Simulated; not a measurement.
# The cost of calculations on CH2F2Ge

CH2F2Ge (SMILES [CH2][Ge+]([F])[F]) has 6 atoms, and is taken here with a charge of +1 and with spin multiplicity 2. A run at the CCSD(T)/def2-SVP level (84 basis functions) took 53 s, on 1 thread of an Arm Neoverse N1. Every run below took under a minute.

Neighbour distances: Ge–F 1.71 Å, Ge–C 1.89 Å, C–H 1.10 Å. Single points, computed with an electronic-structure code. Settings: unrestricted. Each run used 1 thread of an Arm Neoverse N1.
- PBE0 (def2-TZVPD, 189 functions; also forces): 24 s; energy −2315.27981 hartree
- MP2 (def2-TZVPP, 169 functions; 12 frozen orbitals): 18 s; energy −2313.96080 hartree, correlation energy −0.86139 hartree
- CCSD(T) (def2-SVP, 84 functions; 12 frozen orbitals): 53 s; energy −2313.24755 hartree, correlation energy −0.72348 hartree

No ratio to PBE0/def2-TZVPD is drawn for MP2/def2-TZVPP or CCSD(T)/def2-SVP, since the runs differ in settings.

Another geometry was used too. Neighbour distances: Ge–F 1.69 Å, Ge–C 1.93 Å, C–H 1.09 Å. Single point, run with an electronic-structure code. Settings: def2-SVP (84 functions); unrestricted; no search from other starts. r²SCAN-D4 took 7.5 s on 1 thread of an Arm Neoverse N1. Result: energy −2315.10634 hartree.

The CCSD(T)/def2-SVP run was launched with `dft run input.yaml --threads 1 --pin off --max-ram 2610MiB --events-out events.jsonl --progress --plain --runs-dir runs`.

Times are wall-clock times, each measured once on a shared host, where other jobs can slow it. The program was a development build of December 2026, and later builds may differ in speed. Unless noted, its times include a search for a lower state from other starts. Results belong to these settings; their convergence is not shown here.
